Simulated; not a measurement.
# How long does CCSD(T) take for C5H5F3GaN?

C5H5F3GaN has 15 atoms, and is taken here as neutral and with spin multiplicity 1. A run at the CCSD(T)/def2-SVP level (183 basis functions) finished in 2.9 min, on 4 threads of an Arm Neoverse V2, building on an earlier run. Every run below took under five minutes.

Neighbour distances include: Ga–F 1.76 Å, Ga–N 2.02 Å, C–N 1.34 Å, C–C 1.39 to 1.40 Å. Single points, computed with an electronic-structure code. Settings: no search from other starts. Each one ran with 4 threads of an Arm Neoverse V2.

| Method | Basis | Energy (hartree) | Correlation energy (hartree) | HOMO–LUMO gap (eV) | Dipole (D) | Wall time | Notes |
| --- | --- | --- | --- | --- | --- | --- | --- |
| PBE-D4 | def2-SVP (183 functions) | −2471.31262 | – | 4.16 | – | 2.7 s | started from an earlier run |
| r²SCAN-D4 | def2-TZVP (357 functions) | −2472.81100 | – | 4.91 | 8.74 | 13 s | started from an earlier run; also forces |
| HF | def2-mTZVP (222 functions) | −2468.63549 | – | – | 9.08 | 4.3 s | also forces |
| B3LYP-D4 | 6-31G (118 functions) | −2472.48331 | – | 6.27 | – | 2.7 s |  |
| PBE0-D4 | def2-SVP (183 functions) | −2471.37036 | – | 6.56 | – | 3.9 s | started from an earlier run |
| PBE-QIDH | def2-TZVP (357 functions) | −2471.83177 | – | – | – | 20 s | 18 frozen orbitals; started from an earlier run |
| RPA@PBE | def2-SVP (183 functions) | −2470.01363 | −2.34408 | – | – | 6.0 s | 18 frozen orbitals; started from an earlier run |
| CCSD(T) | def2-SVP (183 functions) | −2469.42711 | −1.65257 | – | – | 2.9 min | 18 frozen orbitals; started from an earlier run |

No ratio to PBE-D4/def2-SVP is drawn for the higher levels, because of different settings or a start from an earlier run.

The CCSD(T)/def2-SVP run was launched with `dft run in.yaml --threads 4 --pin off --events-out ev --progress --plain --max-ram 8704MiB`.

Times are wall-clock times, each measured once on a host shared with other jobs, which makes it rough. The program was a development build of December 2026, and later builds may differ in speed. The results hold for the settings shown, and need not be converged.
